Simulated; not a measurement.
# AlH12O5F5 at 2 levels of theory: results, times and hardware

The system is a periodic cell of composition AlH12O5F5. A run at the r²SCAN level (46 atoms, 3×6×2 k mesh) finished in 3.2 min, on 1 thread of an Intel Xeon Platinum 8259CL (Cascade Lake). Every run below took under five minutes.

Cell: 46 atoms, space group Pc, edges of 8.012, 3.734 and 13.777 Å, angles of 90°, 108° and 90°, 8.52 Å³ per atom. Single points with forces, stress, populations and field gradients, run with an electronic-structure code. Settings: a 3×6×2 k mesh; no spin polarisation. Each run used 1 thread of an Intel Xeon Platinum 8259CL (Cascade Lake).
- PBE (plane waves to 420 eV with PAW): 90 s; gap 6.34 eV, pressure 0.2 GPa, largest force 0.193 eV/Å
- r²SCAN (plane waves to 500 eV with PAW; also fields on a grid): 3.2 min; gap 6.98 eV, pressure −3.6 GPa, largest force 0.603 eV/Å

No cost ratio is given, since the runs differ in settings.

The r²SCAN run was launched with `dft run input.yaml --threads 1 --pin off --max-ram 2560MiB --backend cpu --events-out ev --progress --plain --runs-dir out`.

Each time is the wall time of a single run on a host shared with other jobs, which makes it rough. The program was a development build of December 2026, and later builds may differ in speed. Gaps are read on the k mesh, which can miss the band edges. The results hold for the settings shown, and need not be converged.
